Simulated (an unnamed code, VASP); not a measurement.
# What r²SCAN cost for MnGa17N18

The system is a supercell of composition MnGa17N18 with a charge of −1 per cell. A relaxation of the atoms at the r²SCAN level (36 atoms, 2×2×2 shifted k mesh) needed 4.4 min in the unnamed code, on 8 threads of an Intel Xeon at 2.5 GHz (Skylake/Cascade Lake).

Starting cell: 36 atoms, edges of 7.567 Å, angles of 78.2°, 11.37 Å³ per atom. Relaxation of the atoms, computed with the unnamed code. Further output: populations and fields on a grid. Settings: plane waves to 500 eV with PAW; a 2×2×2 shifted k mesh; spin-polarised. r²SCAN took 4.4 min on 8 threads of an Intel Xeon at 2.5 GHz (Skylake/Cascade Lake). Result: gap 2.25 eV, net moment 5.00 μB.

Another structure of this composition: 36 atoms, edges of 7.568 Å, angles of 78.2°, 11.37 Å³ per atom. Single point with forces, stress and populations, computed with VASP 6.6.1. Settings: plane waves to 520 eV with PAW (Ga_d, Mn_pv, N); a 2×2×2 shifted k mesh; spin-polarised; PBEsol. Result: largest force 0.040 eV/Å, net moment 5.00 μB.

A busy host probably lengthened the run of PBEsol.

The r²SCAN run was launched with `dft run input.yaml --threads 8 --pin off --max-ram 20480MiB --backend cpu --events-out ev --progress --plain --runs-dir out`.

Each time is the wall time of a single run on a shared host, where other jobs can slow it. The times of the unnamed code are those of a development build of December 2026. With spin, its times can include a search for a lower state. Gaps lie between the cell's highest filled and lowest empty level on the k mesh. Some runs may not have reached the lowest state. Results belong to these settings; their convergence is not shown here.
